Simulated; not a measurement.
Timings for W32F: PBE and r²SCAN

The system is a supercell of composition W32F. A run at the r²SCAN level (33 atoms, 2×2×2 k mesh) needed 29 s, on one NVIDIA H100 GPU and 2 threads of an AMD EPYC 7R13 (Zen 3). Every run below took under a minute.

Cell: 33 atoms, edges of 9.006 Å, angles of 60°, 15.65 Å³ per atom. Single points with forces, run with an electronic-structure code. Settings: no spin polarisation. Hardware for each run: one NVIDIA H100 GPU and 2 threads of an AMD EPYC 7R13 (Zen 3).

Method  Basis                         k mesh  Gap (eV)  Largest force (eV/Å)  Wall time
PBE     PAW (an earlier set), 420 eV  4×4×4   none      0.341                 35 s
r²SCAN  PAW (an earlier set), 500 eV  2×2×2   none      0.232                 29 s

No ratio is drawn from the two times, since the runs differ in settings.

Times are wall-clock times, each measured once on a host shared with other jobs, which makes it rough. Other jobs may have used the GPU too. The times of the program are those of a development build of December 2026. Results belong to these settings; their convergence is not shown here.
